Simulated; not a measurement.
# How long does r²SCAN take for Mn3Zn?

The system is a crystal of composition Mn3Zn. A run at the r²SCAN level (4 atoms, 12×12×12 k mesh) took 24 s, on 1 thread of an Arm Neoverse V2. Every run below took under a minute.

Cell: 4 atoms, space group Fm-3m, edges of 4.120 Å, angles of 60°, 12.36 Å³ per atom. Single points with forces and stress, computed with an electronic-structure code. Settings: a 12×12×12 k mesh; no spin polarisation. Each run used 1 thread of an Arm Neoverse V2.
- PBE (plane waves to 420 eV with PAW): 6.1 s; no gap, pressure −14.9 GPa
- r²SCAN (plane waves to 500 eV with PAW): 24 s; no gap, pressure −21.3 GPa

No ratio is drawn from the two times, since the runs differ in settings.

The r²SCAN run was launched with `dft run input.yaml --threads 1 --pin off --max-ram 2560MiB --backend cpu --events-out ev --progress --plain --runs-dir out`.

Each time is the wall time of a single run on a host shared with other jobs, which makes it rough. The times of the program are those of a development build of December 2026. The results hold for the settings shown, and need not be converged.
